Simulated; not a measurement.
# Ru2Al3: results and run times by method

Ru2Al3 has 5 atoms, and is taken here with a charge of −1 and with spin multiplicity 1. A run at the CCSD(T)/def2-TZVPD level (209 basis functions) finished in 2.9 min, on 4 threads of an Arm Neoverse V1, building on an earlier run. Every run below took under five minutes.

Neighbour distances: Ru–Ru 2.89 Å, Ru–Al 2.36 Å. Single points, computed with an electronic-structure code. Settings: def2-TZVPD (209 functions); no search from other starts; core potential; started from an earlier run. Each one ran with 4 threads of an Arm Neoverse V1.

| Method | Energy (hartree) | Correlation energy (hartree) | HOMO–LUMO gap (eV) | Wall time | Notes |
| --- | --- | --- | --- | --- | --- |
| PBE-D4 | −916.95337 | – | 0.63 | 3.1 s |  |
| r²SCAN-D4 | −917.25733 | – | 0.94 | 8.5 s | also forces |
| HSE06-D4 | −916.85890 | – | 1.68 | 4.8 s |  |
| LC-ωPBE | −916.90112 | – | 6.26 | 5.5 s |  |
| PBE0-D4 | −916.87571 | – | 2.41 | 6.5 s |  |
| RPA@PBE | −915.67692 | −1.87232 | – | 31 s | 15 frozen orbitals |
| CCSD(T) | −915.28360 | −1.38071 | – | 2.9 min | 15 frozen orbitals |

No ratio to PBE-D4 is drawn for the higher levels, because of different settings or a start from an earlier run. The highest filled level lies above zero in at least one run, where the extra charge is then held only by the finite basis. The T1 diagnostic reaches 0.070, so coupled cluster is less dependable here than usual.

The CCSD(T) run was launched with `dft run in.yaml --threads 4 --pin off --events-out ev --progress --plain --max-ram 4787MiB`.

Each time is the wall time of a single run on a host shared with other jobs, which makes it rough. The times of the program are those of a development build of December 2026. Results belong to these settings; their convergence is not shown here.
